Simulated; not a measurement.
# PdN2 at 10 levels of theory: results, times and hardware

PdN2 has 3 atoms, and is taken here as neutral and with spin multiplicity 1. A run at the CCSDT(Q)/def2-TZVPP level (118 basis functions) took 9.8 min, on one NVIDIA H100 GPU and 2 threads of an AMD EPYC 7R13 (Zen 3).

Neighbour distances: Pd–N 2.16 Å, N–N 1.12 Å. Single points, run with an electronic-structure code. Settings: def2-TZVPP (118 functions); core potential.

| Method | Energy (hartree) | Correlation energy (hartree) | HOMO–LUMO gap (eV) | Dipole (D) | Wall time | Hardware | Notes |
| --- | --- | --- | --- | --- | --- | --- | --- |
| PBE | −237.36495 | – | 1.92 | – | 2.8 s | 1 × NVIDIA H100 + 2 threads, AMD EPYC 7R13 (Zen 3) |  |
| r²SCAN | −237.44341 | – | – | 1.95 | 3.7 s | 1 × NVIDIA H100 + 2 threads, AMD EPYC 7R13 (Zen 3) | also forces |
| HF | −235.99540 | – | – | – | 8.5 s | 1 thread, AMD EPYC 7R13 (Zen 3) | unrestricted |
| B3LYP | −237.50563 | – | – | – | 4.2 s | 1 × NVIDIA H100 + 2 threads, AMD EPYC 7R13 (Zen 3) |  |
| PBE0 | −237.32419 | – | 4.28 | 1.73 | 3.8 s | 1 × NVIDIA H100 + 2 threads, AMD EPYC 7R13 (Zen 3) | also forces |
| ωB97X-V | −237.38937 | – | – | – | 3.3 s | 1 × NVIDIA H100 + 2 threads, AMD EPYC 7R13 (Zen 3) |  |
| B2PLYP | −237.21348 | – | – | – | 3.5 s | 1 × NVIDIA H100 + 2 threads, AMD EPYC 7R13 (Zen 3) | 6 frozen orbitals |
| RPA@PBE | −237.02049 | −1.06786 | – | – | 5.5 s | 1 × NVIDIA H100 + 2 threads, AMD EPYC 7R13 (Zen 3) | 6 frozen orbitals |
| CCSD(T) | −236.76206 | −0.76665 | – | – | 9.0 s | 1 × NVIDIA H100 + 2 threads, AMD EPYC 7R13 (Zen 3) | 6 frozen orbitals; also forces |
| CCSDT(Q) | −236.76321 | −0.76779 | – | – | 9.8 min | 1 × NVIDIA H100 + 2 threads, AMD EPYC 7R13 (Zen 3) | 6 frozen orbitals |

No ratio to PBE is drawn for the higher levels, because of different settings or a GPU on a shared host. CCSDT(Q) lies 1.15 millihartree below CCSD(T). A busy host probably lengthened the runs of B3LYP, PBE0 and RPA@PBE.

The CCSDT(Q) run was launched with `dft run in.yaml --threads 2 --pin off --events-out ev --progress --plain --max-ram 24576MiB --backend cuda --devices 0, --max-vram 18GiB`.

Times are wall-clock times, each measured once on a host shared with other jobs, which makes it rough. Other jobs may have used the GPU too. The program was a development build of December 2026, and later builds may differ in speed. Unless noted, its times include a search for a lower state from other starts. The results hold for the settings shown, and need not be converged.
